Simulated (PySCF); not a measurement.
# What ωB97X-D and PBE0 cost for C5H6BrFO

C5H6BrFO (SMILES CC(C)=C(F)C(=O)Br) has 14 atoms, and is taken here as neutral and with spin multiplicity 1. An NMR calculation at the PBE0/pcSseg-1 level (190 basis functions) needed 29 s in PySCF, on 1 thread of an Arm Neoverse V1.

Neighbour distances include: C–Br 1.95 Å, C–F 1.33 Å, C–O 1.19 Å, C–C 1.35 to 1.50 Å. NMR calculations, computed with PySCF 2.14.0 (with in-house routines). Settings: pcSseg-1 (190 functions); density fitting. Hardware for each run: 1 thread of an Arm Neoverse V1.
- PBE0 (continuum solvent, tetrahydrofuran): 29 s; mean C shielding 79.1 ppm, mean H shielding 29.02 ppm, HOMO–LUMO gap 5.50 eV
- ωB97X-D: 37 s; mean C shielding 80.3 ppm, mean H shielding 29.32 ppm, HOMO–LUMO gap 9.14 eV

No ratio is drawn from the two times, since the runs differ in settings.

Each time is the wall time of a single run on a host shared with other jobs, which makes it rough. The results hold for the settings shown, and need not be converged.
